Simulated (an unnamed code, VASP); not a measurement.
# What r²SCAN cost for LaRh2Ni3

The system is a periodic cell of composition LaRh2Ni3. A run at the r²SCAN level (24 atoms, 3×3×3 k mesh) needed 78 s in the unnamed code, on 8 threads of an AMD EPYC 7R32 (Zen 2).

Cell: 24 atoms, space group Cmmm, edges of 6.576, 6.576 and 8.621 Å, angles of 90°, 90° and 105.8°, 14.95 Å³ per atom. Single point with forces, stress and fields on a grid, computed with VASP 6.6.1. Settings: plane waves to 600 eV with PAW (La, Ni, Rh_pv); a 4×4×3 shifted k mesh; no spin polarisation; PBEsol, with 1 MPI rank on an Intel Xeon. Result: no gap, pressure −0.2 GPa, largest force 0.010 eV/Å.

Another cell: 24 atoms, space group Cmmm, edges of 6.635, 6.635 and 8.661 Å, angles of 90°, 90° and 106.1°, 15.26 Å³ per atom. Single point with forces, stress and populations, run with the unnamed code. Settings: plane waves to 500 eV with PAW; a 3×3×3 k mesh; spin-polarised. r²SCAN took 78 s on 8 threads of an AMD EPYC 7R32 (Zen 2). Result: no gap, pressure −0.3 GPa, largest force 0.034 eV/Å, net moment 0.76 μB.

The r²SCAN run was launched with `dft run input.yaml --threads 8 --pin off --max-ram 14336MiB --backend cpu --events-out ev --progress --plain --runs-dir out`.

Times are wall-clock times, each measured once on a shared host, where other jobs can slow it. The times of the unnamed code are those of a development build of December 2026. Some runs may not have reached the lowest state. The results hold for the settings shown, and need not be converged.
